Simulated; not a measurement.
# Timings for AlH2S: PBE, CCSD(T) and more

AlH2S has 4 atoms, and is taken here with a charge of −1 and with spin multiplicity 1. A run at the CCSD(T)/def2-TZVPPD level (133 basis functions) took 12 s, on 2 threads of an Arm Neoverse V2.

Neighbour distances: Al–S 2.28 Å, S–H 1.40 Å. Single points, computed with an electronic-structure code. Settings: def2-TZVPPD (133 functions). Each one ran with 2 threads of an Arm Neoverse V2.

| Method | Energy (hartree) | Correlation energy (hartree) | HOMO–LUMO gap (eV) | Wall time | Notes |
| --- | --- | --- | --- | --- | --- |
| PBE-D4 | −641.48227 | – | – | 6.0 s |  |
| r²SCAN-D4 | −641.72432 | – | – | 9.0 s |  |
| B3LYP-D4 | −641.83006 | – | – | 3.8 s |  |
| PBE0-D4 | −641.52809 | – | 1.54 | 1.6 s |  |
| ωB97M-V | −641.72659 | – | – | 6.5 s |  |
| CCSD(T) | −640.86300 | −0.33798 | – | 12 s | 10 frozen orbitals |

At the same numerical settings on the same kind of machine, r²SCAN-D4 took about 1.5 times as long as PBE-D4, ωB97M-V about 1.1 times and CCSD(T) about 2.0 times. The highest filled level lies above zero in at least one run, where the extra charge is then held only by the finite basis.

The CCSD(T) run was launched with `dft run in.yaml --threads 2 --pin off --events-out ev --progress --plain --max-ram 4352MiB`.

Each time is the wall time of a single run on a host shared with other jobs, which makes it rough. The times of the program are those of a development build of December 2026. Unless noted, its times include a search for a lower state from other starts. Results belong to these settings; their convergence is not shown here.
